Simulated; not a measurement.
# What HF and r²SCAN cost for C3H9NSn

C3H9NSn (SMILES CC[N](C)[SnH]) has 14 atoms, and is taken here as neutral and with spin multiplicity 1. A run at the r²SCAN-D4/def2-SVP level (127 basis functions) needed 2.6 s, on 2 threads of an Arm Neoverse V2. Every run below took under ten seconds.

Neighbour distances include: Sn–N 2.05 Å, C–N 1.45 Å, C–C 1.52 Å, Sn–H 1.81 Å. Single points, computed with an electronic-structure code. Each run used 2 threads of an Arm Neoverse V2.
- r²SCAN-D4 (def2-SVP, 127 functions; no search from other starts; core potential): 2.6 s; energy −388.60968 hartree, HOMO–LUMO gap 3.00 eV
- HF (STO-3G, 56 functions): 0.46 s; energy −6134.46906 hartree

No cost ratio is given, since the runs differ in settings.

The r²SCAN-D4/def2-SVP run was launched with `dft run input.yaml --threads 2 --pin off --max-ram 6090MiB --events-out events.jsonl --progress --plain --runs-dir runs`.

Each time is the wall time of a single run on a host shared with other jobs, which makes it rough. The times of the program are those of a development build of December 2026. Unless noted, its times include a search for a lower state from other starts. Results belong to these settings; their convergence is not shown here.
